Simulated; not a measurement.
# The cost of calculations on AlH3SeOF2

AlH3SeOF2 has 8 atoms, and is taken here as neutral and with spin multiplicity 1. A run at the CCSD(T)/def2-TZVPP level (225 basis functions) took 45 s, on 8 threads of an Intel Xeon Platinum 8488C (Sapphire Rapids).

Neighbour distances include: Al–Se 2.62 Å, Al–F 1.65 to 1.66 Å, Al–O 1.70 Å, Se–H 1.47 Å. The geometry need not be a minimum. Single points, computed with an electronic-structure code. Hardware for each run: 8 threads of an Intel Xeon Platinum 8488C (Sapphire Rapids).

| Method | Basis | Energy (hartree) | Correlation energy (hartree) | HOMO–LUMO gap (eV) | Wall time | Notes |
| --- | --- | --- | --- | --- | --- | --- |
| BLYP-D4 | def2-TZVPP (225 functions) | −2921.08945 | – | – | 0.75 s |  |
| PBE-D4 | def2-TZVPP (225 functions) | −2920.29768 | – | – | 0.80 s |  |
| B97M-V | def2-TZVPP (225 functions) | −2920.47117 | – | – | 2.3 s |  |
| r²SCAN-D4 | def2-TZVPP (225 functions) | −2920.91362 | – | – | 1.3 s |  |
| HF | STO-3G (45 functions) | −2884.33401 | – | – | 0.15 s |  |
| B3LYP-D4 | def2-TZVPP (225 functions) | −2921.13626 | – | – | 1.1 s |  |
| PBE0-D4 | def2-TZVPP (225 functions) | −2920.39662 | – | 7.60 | 1.2 s |  |
| ωB97M-V | def2-TZVPP (225 functions) | −2920.84278 | – | – | 2.7 s |  |
| PBE-QIDH | def2-TZVPP (225 functions) | −2919.96237 | – | – | 2.0 s | 17 frozen orbitals |
| MP2 | def2-QZVPP (420 functions) | −2919.17986 | −1.49176 | – | 7.5 s | 17 frozen orbitals |
| RPA@PBE | def2-TZVPP (225 functions) | −2919.23123 | −1.68204 | – | 2.1 s | 17 frozen orbitals |
| CCSD(T) | def2-TZVPP (225 functions) | −2918.77908 | −1.16020 | – | 45 s | 17 frozen orbitals |

With matching settings and hardware, PBE-QIDH/def2-TZVPP took about 0.87 times as long as B97M-V/def2-TZVPP, RPA@PBE/def2-TZVPP about 0.90 times and CCSD(T)/def2-TZVPP about 20 times. A ratio under one can come from fewer iterations or a quieter host. No ratio to B97M-V/def2-TZVPP is drawn for MP2/def2-QZVPP, since the runs differ in settings.

The CCSD(T)/def2-TZVPP run was launched with `dft run in.yaml --threads 8 --pin off --events-out ev --progress --plain --max-ram 19148MiB`.

Times are wall-clock times, each measured once on a host shared with other jobs, which makes it rough. The program was a development build of December 2026, and later builds may differ in speed. Unless noted, its times include a search for a lower state from other starts. Results belong to these settings; their convergence is not shown here.
